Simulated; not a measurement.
# CdNH2Br: results and run times by method

CdNH2Br has 5 atoms, and is taken here as neutral and with spin multiplicity 3, which need not be its ground state. A run at the PBE0/def2-TZVPD level (152 basis functions) finished in 27 s, on 2 threads of an Arm Neoverse V2.

Neighbour distances: Cd–Br 2.41 Å, Cd–N 2.01 Å, N–H 1.02 Å. Single point, computed with an electronic-structure code. Settings: def2-TZVPD (152 functions); unrestricted; core potential. PBE0 took 27 s on 2 threads of an Arm Neoverse V2. Result: energy −2797.43784 hartree.

Another geometry was used too. Neighbour distances: Cd–Br 2.41 Å, Cd–N 2.01 Å, N–H 1.01 Å. Single point, run with an electronic-structure code. Settings: def2-TZVPD (152 functions); unrestricted; core potential. r²SCAN-D3(BJ)-ATM took 75 s on 4 threads of an Arm Neoverse V2. Result: energy −2797.82393 hartree.

The PBE0 run was launched with `dft run input.yaml --threads 2 --pin off --max-ram 5220MiB --events-out events.jsonl --progress --plain --runs-dir runs`.

Each time is the wall time of a single run on a host shared with other jobs, which makes it rough. The times of the program are those of a development build of December 2026. Unless noted, its times include a search for a lower state from other starts. Results belong to these settings; their convergence is not shown here.
